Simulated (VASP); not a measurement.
# W4Sn3Se4S10 at 2 levels of theory: results, times and hardware

The system is an interface cell of composition W4Sn3Se4S10. A run at the r²SCAN+rVV10 level (21 atoms, 6×6×1 k mesh) took 2.9 h in VASP, with 1 MPI rank on an Intel Xeon (Emerald Rapids).

Cell: 21 atoms, edges of 6.364, 6.364 and 24.760 Å, angles of 90°, 90° and 120°. Single point with forces and stress, computed with VASP 6.6.1. Settings: plane waves to 400 eV with PAW (S, Se, Sn_d, W_sv); a 6×6×1 k mesh; no spin polarisation. PBEsol took 47 min with 1 MPI rank on an AMD EPYC (Zen 5). Result: gap 0.05 eV, largest force 0.061 eV/Å.

Another structure of this composition: 21 atoms, edges of 6.399, 6.399 and 24.360 Å, angles of 90°, 90° and 120°. Single point with forces and stress, run with VASP 6.6.1. Settings: plane waves to 440 eV with PAW (S, Se, Sn_d, W_sv); a 6×6×1 k mesh; no spin polarisation. r²SCAN+rVV10 took 2.9 h with 1 MPI rank on an Intel Xeon (Emerald Rapids). Result: gap 0.11 eV, largest force 0.090 eV/Å.

The time of r²SCAN+rVV10 includes a first step with PBE, which took 58 min.

Each step of the r²SCAN+rVV10 run was launched with `mpirun -np 1 vasp_std > vasp.out`.

Times are wall-clock times, each measured once on a shared host, where other jobs can slow it. Gaps lie between the cell's highest filled and lowest empty level on the k mesh. Results belong to these settings; their convergence is not shown here.
